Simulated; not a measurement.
# What PBE and r²SCAN cost for Ru3Al4

The system is a crystal of composition Ru3Al4. A run at the r²SCAN level (7 atoms, 14×14×14 k mesh) finished in 1.9 min, on 1 thread of an AMD EPYC 7R43 (Zen 3). Every run below took under five minutes.

Cell: 7 atoms, space group I4/mmm, edges of 10.412 Å, angles of 163°, 163° and 24.1°, 13.75 Å³ per atom. Single points with forces and stress, computed with an electronic-structure code. Settings: a 14×14×14 k mesh; no spin polarisation. Each run used 1 thread of an AMD EPYC 7R43 (Zen 3).
- PBE (plane waves to 420 eV with PAW; also bands on a path, DOS, Bader charges and populations): 3.9 min; no gap, pressure 0.0 GPa, largest force 0.005 eV/Å
- r²SCAN (plane waves to 500 eV with PAW): 1.9 min; no gap, pressure −4.3 GPa, largest force 0.081 eV/Å

No cost ratio is given, since the runs differ in settings.

The r²SCAN run was launched with `dft run input.yaml --threads 1 --pin off --max-ram 2560MiB --backend cpu --events-out ev --progress --plain --runs-dir out`.

Times are wall-clock times, each measured once on a host shared with other jobs, which makes it rough. The program was a development build of December 2026, and later builds may differ in speed. Results belong to these settings; their convergence is not shown here.
